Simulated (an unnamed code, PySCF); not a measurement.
# CH5BClN at 2 levels of theory: results, times and hardware

CH5BClN has 9 atoms, and is taken here with a charge of +1 and with spin multiplicity 2. A run at the MP2/6-311G** level (110 basis functions) needed 7.2 s in PySCF, on 1 thread of an Arm Neoverse V1.

Neighbour distances include: B–Cl 1.75 Å, C–N 1.44 Å, B–C 1.55 Å, N–H 1.01 Å. Single point with forces, computed with the unnamed code. Settings: cc-pVDZ (85 functions); unrestricted; r²SCANh on 2 threads of an Arm Neoverse V2. Result: energy −580.49995 hartree.

Neighbour distances include: B–Cl 1.75 Å, C–N 1.44 Å, B–C 1.55 Å, N–H 1.01 Å. Single point, run with PySCF 2.14.0. Settings: 6-311G** (110 functions); unrestricted. MP2 (8 frozen orbitals) took 7.2 s on 1 thread of an Arm Neoverse V1. Result: energy −579.68673 hartree, correlation energy −0.51398 hartree.

The MP2/6-311G** run was launched with `OMP_NUM_THREADS=1 python job.py`.

Times are wall-clock times, each measured once on a host shared with other jobs, which makes it rough. The results hold for the settings shown, and need not be converged.
